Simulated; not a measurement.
# Timings for Ca2P: PBE and r²SCAN

The system is a crystal of composition Ca2P. A run at the r²SCAN level (6 atoms, 10×6×6 k mesh) took 21 s, on 4 threads of an Arm Neoverse V2, building on an earlier run. Every run below took under a minute.

Cell: 6 atoms, space group Amm2, edges of 3.991, 7.351 and 7.351 Å, angles of 123.6°, 90° and 90°, 29.95 Å³ per atom. Single points, computed with an electronic-structure code. Settings: a 10×6×6 k mesh; no spin polarisation. Each one ran with 4 threads of an Arm Neoverse V2.
- PBE (plane waves to 420 eV with PAW; also forces, stress, bands on a path, DOS, Bader charges, populations and fields on a grid): 52 s; gap 0.09 eV, pressure 0.0 GPa
- r²SCAN (plane waves to 500 eV with PAW; started from an earlier run; also analysis of states): 21 s; gap 0.23 eV

No cost ratio is given, since the runs differ in settings.

The r²SCAN run was launched with `dft run input.yaml --threads 4 --pin off --max-ram 8192MiB --backend cpu --events-out ev --progress --plain --runs-dir out`.

Each time is the wall time of a single run on a host shared with other jobs, which makes it rough. The program was a development build of December 2026, and later builds may differ in speed. Gaps are read on the k mesh, which can miss the band edges. The results hold for the settings shown, and need not be converged.
